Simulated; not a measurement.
# Timings for CH6CuNSe: PBE, PBE0 and more

CH6CuNSe has 10 atoms, and is taken here with a charge of −1 and with spin multiplicity 2. A run at the PBE0-D4/def2-TZVPD level (233 basis functions) took 17 s, on 4 threads of an Arm Neoverse V1, building on an earlier run. Every run below took under a minute.

Neighbour distances include: Cu–Se 2.24 Å, C–Se 1.99 Å, Cu–N 1.96 Å, N–H 1.03 Å. Single points, computed with an electronic-structure code. Settings: def2-TZVPD (233 functions); unrestricted; no search from other starts; started from an earlier run. Each one ran with 4 threads of an Arm Neoverse V1.

| Method | Energy (hartree) | Wall time |
| --- | --- | --- |
| PBE-D4 | −4137.93915 | 9.5 s |
| r²SCAN-D4 | −4138.57742 | 18 s |
| PBE0-D4 | −4138.01542 | 17 s |

No ratio to PBE-D4 is drawn for r²SCAN-D4 or PBE0-D4, because of a start from an earlier run. The highest filled level lies above zero in at least one run, where the extra charge is then held only by the finite basis.

The PBE0-D4 run was launched with `dft run in.yaml --threads 4 --pin off --events-out ev --progress --plain --max-ram 3916MiB`.

Times are wall-clock times, each measured once on a shared host, where other jobs can slow it. The program was a development build of December 2026, and later builds may differ in speed. Results belong to these settings; their convergence is not shown here.
